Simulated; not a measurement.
CH5GeI: results and run times by method

CH5GeI has 8 atoms, and is taken here with a charge of +1 and with spin multiplicity 2. A run at the PBE0-D4/def2-TZVP level (159 basis functions) needed 9.0 s, on 4 threads of an Arm Neoverse V2, building on an earlier run. Every run below took under a minute.

Neighbour distances: Ge–I 2.53 Å, Ge–C 1.94 Å, Ge–H 1.54 Å, C–H 1.10 Å. Single points, run with an electronic-structure code. Settings: def2-TZVP (159 functions); unrestricted; no search from other starts; core potential; started from an earlier run. Each run used 4 threads of an Arm Neoverse V2.

Method     Energy (hartree)  Wall time
PBE-D4     −2415.15191       6.0 s
r²SCAN-D4  −2415.61680       17 s
PBE0-D4    −2415.23778       9.0 s

No ratio to PBE-D4 is drawn for r²SCAN-D4 or PBE0-D4, because of a start from an earlier run.

The PBE0-D4 run was launched with:
    dft run in.yaml --threads 4 --pin off --events-out ev --progress --plain --max-ram 3916MiB

Each time is the wall time of a single run on a host shared with other jobs, which makes it rough. The times of the program are those of a development build of December 2026. The results hold for the settings shown, and need not be converged.
